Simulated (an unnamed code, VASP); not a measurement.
# GaSi: results and run times by method

The system is a crystal of composition GaSi. A run at the r²SCAN level (4 atoms, 11×11×6 k mesh) finished in 7.3 min in VASP, with 1 MPI rank on an Intel Xeon Platinum 8488C (Sapphire Rapids).

Starting cell: 4 atoms, space group P6_3mc, edges of 3.926, 3.926 and 6.467 Å, angles of 90°, 90° and 120°, 21.58 Å³ per atom. Relaxation of cell and atoms, computed with the unnamed code. Settings: plane waves to 420 eV with PAW; a 12×12×8 k mesh; no spin polarisation; PBE. Result: relaxed volume 21.80 Å³/atom, no gap.

Another cell: 4 atoms, space group P6_3mc, edges of 3.479, 3.479 and 5.709 Å, angles of 90°, 90° and 60°, 14.96 Å³ per atom. Single point with forces, stress and fields on a grid, computed with VASP 6.6.1. Settings: plane waves to 520 eV with PAW (Ga_d, Si); an 11×11×6 k mesh; no spin polarisation. r²SCAN took 7.3 min with 1 MPI rank on an Intel Xeon Platinum 8488C (Sapphire Rapids). Result: no gap, pressure 57.7 GPa, largest force 0.360 eV/Å.

The time of r²SCAN includes a first step with PBE, which took 95 s.

Each step of the r²SCAN run was launched with `mpirun -np 1 vasp_std > vasp.out`.

Each time is the wall time of a single run on a shared host, where other jobs can slow it. Results belong to these settings; their convergence is not shown here.
